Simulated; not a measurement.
# Mg5: results and run times by method

Mg5 has 5 atoms, and is taken here as neutral and with spin multiplicity 5, which need not be its ground state. A run at the RPA@PBE/def2-TZVP level (160 basis functions) finished in 4.9 s, on 4 threads of an Intel Xeon at 2.6 GHz, building on an earlier run. Every run below took under a minute.

Neighbour distances: Mg–Mg 2.83 to 3.50 Å. Single points, computed with an electronic-structure code. Settings: unrestricted; no search from other starts. Each run used 4 threads of an Intel Xeon at 2.6 GHz.

| Method | Basis | Energy (hartree) | Correlation energy (hartree) | Wall time | Notes |
| --- | --- | --- | --- | --- | --- |
| LDA | def2-TZVP (160 functions) | −995.60607 | – | 1.7 s | started from an earlier run |
| PBE | def2-TZVP (160 functions) | −999.71093 | – | 2.8 s | started from an earlier run |
| r²SCAN | def2-TZVP (160 functions) | −1000.18536 | – | 13 s | started from an earlier run |
| HF | STO-3G (45 functions) | −984.84320 | – | 0.60 s |  |
| B3LYP | def2-TZVP (160 functions) | −1000.39455 | – | 6.0 s | started from an earlier run |
| PBE0 | def2-TZVP (160 functions) | −999.79654 | – | 6.0 s | started from an earlier run |
| r²SCAN0 | def2-TZVP (160 functions) | −1000.15656 | – | 17 s | started from an earlier run |
| B2PLYP | def2-TZVP (160 functions) | −999.96142 | – | 8.0 s | 5 frozen orbitals; started from an earlier run |
| MP2 | def2-TZVP (160 functions) | −998.91714 | −0.95201 | 5.5 s | 5 frozen orbitals; started from an earlier run |
| RPA@PBE | def2-TZVP (160 functions) | −999.44771 | −1.52204 | 4.9 s | 5 frozen orbitals; started from an earlier run |

No ratio to PBE/def2-TZVP is drawn for the higher levels, because of a start from an earlier run. ⟨S²⟩ of the unrestricted determinant reaches 6.40, against 6.00 for a pure spin state.

The RPA@PBE/def2-TZVP run was launched with `dft run in.yaml --threads 4 --pin off --events-out ev --progress --plain --max-ram 3916MiB`.

Each time is the wall time of a single run on a shared host, where other jobs can slow it. The program was a development build of December 2026, and later builds may differ in speed. The results hold for the settings shown, and need not be converged.
